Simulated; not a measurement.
# What HF and r²SCAN cost for C5H3BrO3

C5H3BrO3 (SMILES O=COc1coc(Br)c1) has 12 atoms, and is taken here as neutral and with spin multiplicity 1. A run at the r²SCAN-D4/def2-SVP level (159 basis functions) needed 2.1 s, on 4 threads of an Arm Neoverse V2. Every run below took under ten seconds.

Neighbour distances: C–Br 1.86 Å, C–O 1.19 to 1.37 Å, C–C 1.36 to 1.42 Å, C–H 1.07 to 1.10 Å. Single points, computed with an electronic-structure code. Each one ran with 4 threads of an Arm Neoverse V2.

| Method | Basis | Energy (hartree) | Wall time | Notes |
| --- | --- | --- | --- | --- |
| r²SCAN-D4 | def2-SVP (159 functions) | −2991.27926 | 2.1 s | no search from other starts |
| HF | STO-3G (61 functions) | −2954.91663 | 0.26 s |  |

No cost ratio is given, since the runs differ in settings.

The r²SCAN-D4/def2-SVP run was launched with `dft run input.yaml --threads 4 --pin off --max-ram 7830MiB --events-out events.jsonl --progress --plain --runs-dir runs`.

Each time is the wall time of a single run on a host shared with other jobs, which makes it rough. The times of the program are those of a development build of December 2026. Unless noted, its times include a search for a lower state from other starts. Results belong to these settings; their convergence is not shown here.
